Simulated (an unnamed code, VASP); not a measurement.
# How long does HSE06 take for MgBr2?

The system is a sheet of composition MgBr2. A run at the HSE06 level (3 atoms, 6×6×1 k mesh) took 16 min in VASP, with 1 MPI rank on an Intel Xeon Platinum 8259CL (Cascade Lake).

Cell: 3 atoms, edges of 3.881, 3.881 and 30.060 Å, angles of 90°, 90° and 120°. Single point with forces and stress, computed with VASP 6.6.1. Settings: plane waves to 520 eV with PAW (Br, Mg); a 6×6×1 k mesh; no spin polarisation. HSE06 took 16 min with 1 MPI rank on an Intel Xeon Platinum 8259CL (Cascade Lake). Result: gap 5.95 eV, largest force 0.174 eV/Å.

The time of HSE06 includes a first step with PBE, which took 66 s.

The starting cell is the same as above. Relaxation of the atoms and part of the cell, run with the unnamed code. Settings: plane waves to 420 eV with PAW; a 6×6×1 k mesh; no spin polarisation. PBE result: gap 4.77 eV.

Each step of the HSE06 run was launched with `mpirun -np 1 vasp_std > vasp.out`.

Times are wall-clock times, each measured once on a shared host, where other jobs can slow it. Gaps are read on the k mesh, which can miss the band edges. The results hold for the settings shown, and need not be converged.
